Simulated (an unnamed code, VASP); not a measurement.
# How long does r²SCAN take for CsCaH3?

The system is a crystal of composition CsCaH3. A relaxation of cell and atoms at the r²SCAN+rVV10 level (10 atoms, 6×6×4 k mesh) needed 83 min in VASP, with 4 MPI ranks on an Intel Xeon Platinum 8488C (Sapphire Rapids).

Starting cell: 10 atoms, space group Cmcm, edges of 6.550, 6.550 and 8.671 Å, angles of 90°, 90° and 148°, 19.72 Å³ per atom. Relaxation of cell and atoms, computed with VASP 6.6.1. Settings: plane waves to 550 eV with PAW (Ca_sv, Cs_sv, H); a 6×6×4 k mesh; no spin polarisation. r²SCAN+rVV10 took 83 min with 4 MPI ranks on an Intel Xeon Platinum 8488C (Sapphire Rapids). Result: relaxed volume 20.28 Å³/atom, gap 3.34 eV.

The time of r²SCAN+rVV10 includes a first relaxation with PBE, which took 15 min.

Starting cell: 10 atoms, space group Cmcm, edges of 6.344, 6.344 and 8.749 Å, angles of 90°, 90° and 145.9°, 19.74 Å³ per atom. Relaxation of cell and atoms, computed with the unnamed code. Further output: fields on a grid. Settings: plane waves to 420 eV with PAW; a 6×6×4 k mesh; no spin polarisation; PBEsol. Result: relaxed volume 19.72 Å³/atom, gap 2.70 eV.

Each step of the r²SCAN+rVV10 run was launched with `mpirun -np 4 vasp_std > vasp.out`.

Times are wall-clock times, each measured once on a shared host, where other jobs can slow it. The unnamed code was a development build of December 2026. Gaps are read on the k mesh, which can miss the band edges. The results hold for the settings shown, and need not be converged.
